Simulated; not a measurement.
# CH2GaOSn at 2 levels of theory: results, times and hardware

CH2GaOSn has 6 atoms, and is taken here as neutral and with spin multiplicity 2. A run at the r²SCAN-D4/def2-SVP level (96 basis functions) finished in 2.9 s, on 2 threads of an Intel Xeon Platinum 8259CL (Cascade Lake). Every run below took under a minute.

Neighbour distances include: Sn–O 2.51 Å, Sn–C 2.23 Å, Ga–O 1.76 Å, C–O 1.44 Å. Single points, computed with an electronic-structure code. Settings: unrestricted. Hardware for each run: 2 threads of an Intel Xeon Platinum 8259CL (Cascade Lake).

| Method | Basis | Energy (hartree) | Wall time | Notes |
| --- | --- | --- | --- | --- |
| r²SCAN-D4 | def2-SVP (96 functions) | −2253.34455 | 2.9 s | no search from other starts; core potential |
| HF | STO-3G (57 functions) | −7976.61949 | 41 s |  |

No cost ratio is given, since the runs differ in settings. ⟨S²⟩ of the unrestricted determinant reaches 2.00, against 0.75 for a pure spin state.

The r²SCAN-D4/def2-SVP run was launched with `dft run input.yaml --threads 2 --pin off --max-ram 4350MiB --events-out events.jsonl --progress --plain --runs-dir runs`.

Each time is the wall time of a single run on a host shared with other jobs, which makes it rough. The program was a development build of December 2026, and later builds may differ in speed. Unless noted, its times include a search for a lower state from other starts. Results belong to these settings; their convergence is not shown here.
